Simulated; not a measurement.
Timings for Si2H6O: HF and r²SCAN

Si2H6O has 9 atoms, and is taken here as neutral and with spin multiplicity 1. A run at the r²SCAN-D4/def2-SVP level (80 basis functions) needed 5.1 s, on 1 thread of an AMD EPYC (Zen 3).

Neighbour distances: Si–Si 2.56 Å, Si–O 1.68 to 2.01 Å, Si–H 1.45 to 1.50 Å, O–H 0.96 Å. Single points, computed with an electronic-structure code. Each run used 1 thread of an AMD EPYC (Zen 3).

Method     Basis                    Energy (hartree)  Wall time  Notes
r²SCAN-D4  def2-SVP (80 functions)  −657.42524        5.1 s      no search from other starts
HF         STO-3G (29 functions)    −648.45363        0.86 s

No ratio is drawn from the two times, since the runs differ in settings.

The r²SCAN-D4/def2-SVP run was launched with:
    dft run input.yaml --threads 1 --pin off --max-ram 2610MiB --events-out events.jsonl --progress --plain --runs-dir runs

Times are wall-clock times, each measured once on a shared host, where other jobs can slow it. The program was a development build of December 2026, and later builds may differ in speed. Unless noted, its times include a search for a lower state from other starts. The results hold for the settings shown, and need not be converged.
